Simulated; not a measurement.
# What PBE and r²SCAN cost for Ru3CoAl4

The system is a crystal of composition Ru3CoAl4. A run at the r²SCAN level (8 atoms, 6×6×12 k mesh) took 2.9 min, on 1 thread of an Intel Xeon 6975P-C (Granite Rapids). Every run below took under five minutes.

Cell: 8 atoms, space group P4/mmm, edges of 5.933, 5.933 and 2.980 Å, angles of 90°, 13.11 Å³ per atom. Single points with forces, stress, bands on a path, DOS, Bader charges and populations, run with an electronic-structure code. Settings: a 6×6×12 k mesh; no spin polarisation. Hardware for each run: 1 thread of an Intel Xeon 6975P-C (Granite Rapids).
- PBE (plane waves to 420 eV with PAW; also fields on a grid): 1.7 min; no gap, pressure 0.0 GPa, largest force 0.001 eV/Å
- r²SCAN (plane waves to 500 eV with PAW): 2.9 min; no gap, pressure −4.7 GPa, largest force 0.034 eV/Å

No cost ratio is given, since the runs differ in settings.

The r²SCAN run was launched with `dft run input.yaml --threads 1 --pin off --max-ram 2560MiB --backend cpu --events-out ev --progress --plain --runs-dir out`.

Times are wall-clock times, each measured once on a shared host, where other jobs can slow it. The program was a development build of December 2026, and later builds may differ in speed. Results belong to these settings; their convergence is not shown here.
